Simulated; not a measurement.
How long does CCSD(T) take for CH3ClF2Hf?

CH3ClF2Hf has 8 atoms, and is taken here with a charge of +1 and with spin multiplicity 2. A run at the CCSD(T)/def2-TZVPP level (233 basis functions) finished in 14 s, on one NVIDIA H100 GPU and 2 threads of an AMD EPYC 7R13 (Zen 3). Every run below took under a minute.

Neighbour distances: Hf–Cl 2.35 Å, Hf–F 1.89 Å, Hf–C 2.19 Å, C–H 1.10 Å. Single points, run with an electronic-structure code. Settings: unrestricted; core potential.

Method     Basis                       Energy (hartree)  Correlation energy (hartree)  Wall time  Hardware                                            Notes
PBE-D4     def2-TZVPP (233 functions)  −747.41551        –                             20 s       2 threads, AMD EPYC 7R13 (Zen 3)
r²SCAN-D4  def2-TZVPP (233 functions)  −747.71308        –                             23 s       2 threads, AMD EPYC 7R13 (Zen 3)
B3LYP-D4   def2-TZVPP (233 functions)  −747.85832        –                             19 s       2 threads, AMD EPYC 7R13 (Zen 3)
PBE0-D4    def2-TZVPP (233 functions)  −747.41164        –                             17 s       2 threads, AMD EPYC 7R13 (Zen 3)
ωB97M-V    def2-TZVPP (233 functions)  −747.63562        –                             28 s       2 threads, AMD EPYC 7R13 (Zen 3)
B2PLYP     def2-TZVPP (233 functions)  −747.44092        –                             22 s       2 threads, AMD EPYC 7R13 (Zen 3)                    8 frozen orbitals
MP2        def2-QZVPP (412 functions)  −746.80531        −1.27333                      8.5 s      1 × NVIDIA H100 + 2 threads, AMD EPYC 7R13 (Zen 3)  8 frozen orbitals
CCSD(T)    def2-TZVPP (233 functions)  −746.72431        −1.21793                      14 s       1 × NVIDIA H100 + 2 threads, AMD EPYC 7R13 (Zen 3)  8 frozen orbitals

No ratio to PBE-D4/def2-TZVPP is drawn for the higher levels, because of different hardware or settings or searches for a lower state.

The CCSD(T)/def2-TZVPP run was launched with:
    dft run in.yaml --threads 2 --pin off --events-out ev --progress --plain --max-ram 32768MiB --backend cuda --devices 0, --max-vram 18GiB

Each time is the wall time of a single run on a shared host, where other jobs can slow it. Other jobs may have used the GPU too. The times of the program are those of a development build of December 2026. Unless noted, its times include a search for a lower state from other starts. Results belong to these settings; their convergence is not shown here.
